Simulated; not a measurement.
# How long does PBE0 take for C34H30Si2?

C34H30Si2 has 66 atoms, and is taken here with a charge of +1 and with spin multiplicity 2. A run at the PBE0-D4/def2-SVP level (662 basis functions) took 27 s, on one NVIDIA H100 GPU and 2 threads of an AMD EPYC 7R13 (Zen 3). Every run below took under a minute.

Neighbour distances: Si–C 1.85 to 1.89 Å, C–C 1.23 to 1.43 Å, C–H 1.10 to 1.11 Å. Single points, computed with an electronic-structure code. Settings: def2-SVP (662 functions); unrestricted; no search from other starts; density fitting. Each run used one NVIDIA H100 GPU and 2 threads of an AMD EPYC 7R13 (Zen 3).

| Method | Energy (hartree) | Wall time | Notes |
| --- | --- | --- | --- |
| PBE-D4 | −1889.21233 | 22 s | started from an earlier run |
| PBE0-D4 | −1889.36326 | 27 s |  |

No ratio is drawn from the two times, since the runs differ in settings.

The PBE0-D4 run was launched with `dft run in.yaml --threads 2 --pin off --events-out ev --progress --plain --max-ram 32768MiB --backend cuda --devices 0, --max-vram 18GiB`.

Times are wall-clock times, each measured once on a host shared with other jobs, which makes it rough. Other jobs may have used the GPU too. The times of the program are those of a development build of December 2026. The results hold for the settings shown, and need not be converged.
